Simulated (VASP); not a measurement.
# ZrIF3 at 3 levels of theory: results, times and hardware

The system is ZrIF3 in a periodic box. A run at the B3LYP level (5 atoms, 1×1×1 k mesh) took 13 min in VASP, with 1 MPI rank on an AMD EPYC 9R45 (Zen 5).

Cell: 5 atoms, edges of 12.000, 13.000 and 12.000 Å, angles of 90°. Single points with forces and stress, computed with VASP 6.6.1. Settings: a 1×1×1 k mesh; no spin polarisation. Each run used 1 MPI rank on an AMD EPYC 9R45 (Zen 5).
- PBE (plane waves to 520 eV with PAW (F, I, Zr_sv); also fields on a grid): 2.0 min; gap 4.40 eV, largest force 0.618 eV/Å
- SCAN (plane waves to 900 eV with PAW (F_h, I, Zr_sv)): 19 min; gap 4.85 eV, largest force 0.183 eV/Å
- B3LYP (plane waves to 900 eV with PAW (F_h, I, Zr_sv); PRECFOCK = Fast): 13 min; gap 5.93 eV, largest force 0.482 eV/Å

No ratio to PBE is drawn for SCAN or B3LYP, since the runs differ in settings. The time of B3LYP includes a first step with PBE, which took 3.6 min.

Each step of the B3LYP run was launched with `mpirun -np 1 vasp_gam > vasp.out`.

Each time is the wall time of a single run on a shared host, where other jobs can slow it. Gaps lie between the cell's highest filled and lowest empty level on the k mesh. Results belong to these settings; their convergence is not shown here.
